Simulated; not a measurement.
# Timings for MgIn15P15: PBE, HSE06 and more

The system is a supercell of composition MgIn15P15 with a charge of −1 per cell. A run at the HSE06 level (31 atoms, 1×1×1 shifted k mesh) finished in 56 s, on 8 threads of an AMD EPYC 9R45 (Zen 5), building on an earlier run. Every run below took under a minute.

Cell: 31 atoms, edges of 10.233 Å, angles of 109.5°, 26.61 Å³ per atom. Single points with forces, run with an electronic-structure code. Settings: a 1×1×1 shifted k mesh; spin-polarised; total moment held. Each run used 8 threads of an AMD EPYC 9R45 (Zen 5).
- LDA (plane waves to 420 eV with PAW (an earlier set)): 4.1 s; gap 0.15 eV, largest force 0.209 eV/Å, net moment 1.00 μB
- PBE (plane waves to 550 eV with PAW (an earlier set)): 5.5 s; gap 0.24 eV, largest force 0.015 eV/Å, net moment 1.00 μB
- r²SCAN (plane waves to 500 eV with PAW (an earlier set)): 9.6 s; gap 0.53 eV, largest force 0.167 eV/Å, net moment 1.00 μB
- HSE06 (plane waves to 420 eV with PAW (an earlier set); started from an earlier run; also populations, field gradients and analysis of states): 56 s; largest force 0.241 eV/Å

No ratio to PBE is drawn for r²SCAN or HSE06, since the runs differ in settings. At one k point in this cell, the results of HSE06 may be off.

The HSE06 run was launched with `dft run input.yaml --threads 8 --pin off --max-ram 18841MiB --backend cpu --events-out ev --progress --plain --runs-dir out`.

Each time is the wall time of a single run on a shared host, where other jobs can slow it. The program was a development build of December 2026, and later builds may differ in speed. With spin, its times can include a search for a lower state. Gaps lie between the cell's highest filled and lowest empty level on the k mesh. The 1×1×1 mesh is coarse, and a denser one would cost more. Results belong to these settings; their convergence is not shown here.
